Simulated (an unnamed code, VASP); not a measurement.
The cost of calculations on IrPd

The system is a crystal of composition IrPd. A relaxation of cell and atoms at the r²SCAN level (2 atoms, 6×6×6 k mesh) finished in 84 s in VASP, with 1 MPI rank on an AMD EPYC 7R13 (Zen 3).

Starting cell: 2 atoms, space group Pm-3m, edges of 3.017 Å, angles of 90°, 13.73 Å³ per atom. Relaxation of cell and atoms, run with VASP 6.6.1. Settings: plane waves to 600 eV with PAW (Ir, Pd); a 6×6×6 k mesh; no spin polarisation. r²SCAN took 84 s with 1 MPI rank on an AMD EPYC 7R13 (Zen 3). Result: relaxed volume 14.76 Å³/atom, no gap.

The time of r²SCAN includes a first step with PBE, which took 4.9 s.

Starting cell: 2 atoms, space group Pm-3m, edges of 3.112 Å, angles of 90°, 15.06 Å³ per atom. Relaxation of cell and atoms, computed with the unnamed code. Settings: plane waves to 420 eV with PAW; an 18×18×18 k mesh; no spin polarisation; PBE. Result: relaxed volume 15.02 Å³/atom, no gap.

Each step of the r²SCAN run was launched with:
    mpirun -np 1 vasp_std > vasp.out

Times are wall-clock times, each measured once on a shared host, where other jobs can slow it. The results hold for the settings shown, and need not be converged.
